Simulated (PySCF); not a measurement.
C6H12O at 2 levels of theory: results, times and hardware

C6H12O (SMILES CCC=CC(C)O) has 19 atoms, and is taken here as neutral and with spin multiplicity 1. An NMR calculation at the PBE0/pcSseg-1 level (179 basis functions) needed 31 s in PySCF, on 1 thread of an Arm Neoverse V1.

Neighbour distances: C–O 1.41 Å, C–C 1.32 to 1.54 Å, O–H 0.96 Å, C–H 1.08 to 1.09 Å. NMR calculations, computed with PySCF 2.14.0 (with in-house routines). Settings: pcSseg-1 (179 functions); density fitting. Each one ran with 1 thread of an Arm Neoverse V1.

Method  Mean C shielding (ppm)  Mean H shielding (ppm)  HOMO–LUMO gap (eV)  Wall time  Notes
B97-D   112.4                   29.47                   5.53                21 s       continuum solvent, methanol
PBE0    116.5                   29.52                   7.62                31 s       also field gradients and fields on a grid

No cost ratio is given, since the runs differ in settings.

Each time is the wall time of a single run on a shared host, where other jobs can slow it. The results hold for the settings shown, and need not be converged.
